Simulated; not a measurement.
# The cost of calculations on AlSiN2H

AlSiN2H (SMILES N#[Si][Al+][NH-]) has 5 atoms, and is taken here as neutral and with spin multiplicity 1. A run at the r²SCAN-D4/def2-SVP level (69 basis functions) took 3.3 s, on 1 thread of an AMD EPYC (Zen 3).

Neighbour distances: Al–Si 2.43 Å, Si–N 1.57 Å, Al–N 1.69 Å, N–H 1.02 Å. Single points, run with an electronic-structure code. Each one ran with 1 thread of an AMD EPYC (Zen 3).

| Method | Basis | Energy (hartree) | Wall time | Notes |
| --- | --- | --- | --- | --- |
| r²SCAN-D4 | def2-SVP (69 functions) | −641.50846 | 3.3 s | no search from other starts |
| HF | STO-3G (29 functions) | −632.41458 | 0.79 s |  |

No cost ratio is given, since the runs differ in settings.

The r²SCAN-D4/def2-SVP run was launched with `dft run input.yaml --threads 1 --pin off --max-ram 2610MiB --events-out events.jsonl --progress --plain --runs-dir runs`.

Each time is the wall time of a single run on a shared host, where other jobs can slow it. The program was a development build of December 2026, and later builds may differ in speed. Unless noted, its times include a search for a lower state from other starts. The results hold for the settings shown, and need not be converged.
